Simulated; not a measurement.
# The cost of calculations on C8H18O3Si

C8H18O3Si has 30 atoms, and is taken here as neutral and with spin multiplicity 3, which need not be its ground state. A run at the PBE0-D4/def2-SVP level (262 basis functions) needed 5.5 s, on 4 threads of an AMD EPYC 9B45 (Zen 5). Every run below took under ten seconds.

Neighbour distances include: Si–O 1.67 to 1.68 Å, Si–C 1.86 Å, C–O 1.42 to 1.43 Å, C–C 1.35 to 1.52 Å. Single points, run with an electronic-structure code. Settings: def2-SVP (262 functions); unrestricted; no search from other starts. Hardware for each run: 4 threads of an AMD EPYC 9B45 (Zen 5).
- PBE-D4 (started from an earlier run): 3.0 s; energy −829.50136 hartree
- r²SCAN-D4 (started from an earlier run): 6.5 s; energy −829.98892 hartree
- PBE0-D4: 5.5 s; energy −829.59277 hartree

No ratio to PBE-D4 is drawn for r²SCAN-D4 or PBE0-D4, because of different settings or a start from an earlier run.

The PBE0-D4 run was launched with `dft run in.yaml --threads 4 --pin off --events-out ev --progress --plain --max-ram 6963MiB`.

Times are wall-clock times, each measured once on a shared host, where other jobs can slow it. The program was a development build of December 2026, and later builds may differ in speed. The results hold for the settings shown, and need not be converged.
